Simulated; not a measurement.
Ge63BiH: results and run times by method

The system is a supercell of composition Ge63BiH. A run at the HSE06 level (65 atoms, 1×1×1 shifted k mesh) took 40 s, on one NVIDIA GB200 GPU and 8 threads of an Arm Neoverse V2. Every run below took under a minute.

Cell: 65 atoms, edges of 11.351 Å, angles of 90°, 22.50 Å³ per atom. Single point with forces, populations and analysis of states, run with an electronic-structure code. Settings: plane waves to 420 eV with PAW; a 1×1×1 shifted k mesh; no spin polarisation; symmetry off. HSE06 took 40 s on one NVIDIA GB200 GPU and 8 threads of an Arm Neoverse V2. Result: largest force 0.122 eV/Å.

At one k point in this cell, the results of HSE06 may be off.

Starting cell: 65 atoms, edges of 11.351 Å, angles of 90°, 22.50 Å³ per atom. Its atoms' positions may differ from those above. Relaxation of the atoms, run with an electronic-structure code. Further output: populations. Settings: plane waves to 420 eV with PAW; a 1×1×1 shifted k mesh; no spin polarisation; symmetry off. PBEsol took 6.0 s on one NVIDIA GB200 GPU and 8 threads of an Arm Neoverse V2. Result: gap 0.54 eV.

The HSE06 run was launched with:
    dft run in.yaml --threads 8 --pin off --max-ram 118750MiB --runs-dir r --events-out ev --progress --plain --backend cuda --devices 0, --max-vram 170GiB

Each time is the wall time of a single run on a shared host, where other jobs can slow it. Other jobs may have used the GPU too. The program was a development build of December 2026, and later builds may differ in speed. Gaps lie between the cell's highest filled and lowest empty level on the k mesh. Results belong to these settings; their convergence is not shown here.
